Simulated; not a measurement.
The cost of calculations on MgSe

The system is a periodic cell of composition MgSe. A relaxation of cell and atoms at the r²SCAN+rVV10 level (8 atoms, 4×4×4 k mesh) finished in 31 s, on 2 threads of an AMD EPYC 7R13 (Zen 3).

Starting cell: 8 atoms, edges of 5.450 Å, angles of 90°, 20.23 Å³ per atom. Relaxation of cell and atoms, computed with an electronic-structure code. Further output: fields on a grid. Settings: plane waves to 500 eV with PAW; a 4×4×4 k mesh; no spin polarisation. r²SCAN+rVV10 took 31 s on 2 threads of an AMD EPYC 7R13 (Zen 3). Result: relaxed volume 20.28 Å³/atom, gap 2.47 eV.

Starting cell: 8 atoms, space group P2_13, edges of 5.948 Å, angles of 90°, 26.30 Å³ per atom. Relaxation of cell and atoms, run with an electronic-structure code. Settings: plane waves to 420 eV with PAW; a 4×4×4 k mesh; no spin polarisation. PBEsol took 43 s on 2 threads of an AMD EPYC 7R13 (Zen 3). Result: relaxed volume 20.23 Å³/atom, gap 1.78 eV.

The r²SCAN+rVV10 run was launched with:
    dft run input.yaml --threads 2 --pin off --max-ram 29491MiB --backend cpu --events-out ev --progress --plain --runs-dir out

Times are wall-clock times, each measured once on a host shared with other jobs, which makes it rough. The times of the program are those of a development build of December 2026. Gaps are read on the k mesh, which can miss the band edges. The results hold for the settings shown, and need not be converged.
